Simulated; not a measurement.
# C2H7NaSi at 4 levels of theory: results, times and hardware

C2H7NaSi has 11 atoms, and is taken here as neutral and with spin multiplicity 1. A run at the CCSD(T)/def2-SVP level (96 basis functions) took 13 s, on 1 thread of an Arm Neoverse V2.

Neighbour distances include: Na–Si 3.40 Å, Si–C 1.84 to 1.91 Å, Na–C 2.31 Å, Si–H 1.50 to 1.51 Å. Single points, run with an electronic-structure code. Hardware for each run: 1 thread of an Arm Neoverse V2.
- PBE0 (def2-TZVPD, 215 functions; also forces): 15 s; energy −531.90814 hartree, HOMO–LUMO gap 3.49 eV, dipole 7.31 D
- MP2 (def2-TZVPP, 234 functions; 8 frozen orbitals): 9.0 s; energy −531.28759 hartree, correlation energy −0.67151 hartree
- CCSD(T) (def2-SVP, 96 functions; 8 frozen orbitals): 13 s; energy −530.83778 hartree, correlation energy −0.47160 hartree

No ratio to PBE0/def2-TZVPD is drawn for MP2/def2-TZVPP or CCSD(T)/def2-SVP, since the runs differ in settings.

Another geometry was used too. Neighbour distances include: Na–Si 3.38 Å, Si–C 1.84 to 1.90 Å, Na–C 2.35 Å, Si–H 1.48 Å. Single point, computed with an electronic-structure code. Settings: def2-SVP (96 functions); no search from other starts. r²SCAN-D4 took 4.5 s on 1 thread of an Arm Neoverse V2. Result: energy −531.87386 hartree.

The CCSD(T)/def2-SVP run was launched with `dft run input.yaml --threads 1 --pin off --max-ram 2610MiB --events-out events.jsonl --progress --plain --runs-dir runs`.

Each time is the wall time of a single run on a host shared with other jobs, which makes it rough. The times of the program are those of a development build of December 2026. Unless noted, its times include a search for a lower state from other starts. The results hold for the settings shown, and need not be converged.
